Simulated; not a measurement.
TaMo23HS48: results and run times by method

The system is a supercell of composition TaMo23HS48. A run at the HSE06 level (73 atoms, 1×1×1 shifted k mesh) took 18 s, on one NVIDIA H100 GPU and 4 threads of an AMD EPYC 7R13 (Zen 3), building on an earlier run. Every run below took under a minute.

Cell: 73 atoms, edges of 10.816, 10.816 and 12.083 Å, angles of 90°, 90° and 120°, 16.77 Å³ per atom. Single points with forces, computed with an electronic-structure code. Settings: no spin polarisation. Each run used one NVIDIA H100 GPU and 4 threads of an AMD EPYC 7R13 (Zen 3).

Method  Basis                         k mesh         Gap (eV)  Largest force (eV/Å)  Wall time  Notes
PBE     PAW (an earlier set), 420 eV  2×2×2 shifted  1.12      0.057                 7.4 s      started from an earlier run; also populations and analysis of states
r²SCAN  PAW (an earlier set), 500 eV  1×1×1 shifted  1.74      0.304                 3.0 s
HSE06   PAW (an earlier set), 420 eV  1×1×1 shifted  2.23      0.571                 18 s       started from an earlier run; also populations and analysis of states

No ratio to PBE is drawn for r²SCAN or HSE06, since the runs differ in settings.

Times are wall-clock times, each measured once on a host shared with other jobs, which makes it rough. Other jobs may have used the GPU too. The times of the program are those of a development build of December 2026. Gaps lie between the cell's highest filled and lowest empty level on the k mesh. Results belong to these settings; their convergence is not shown here.
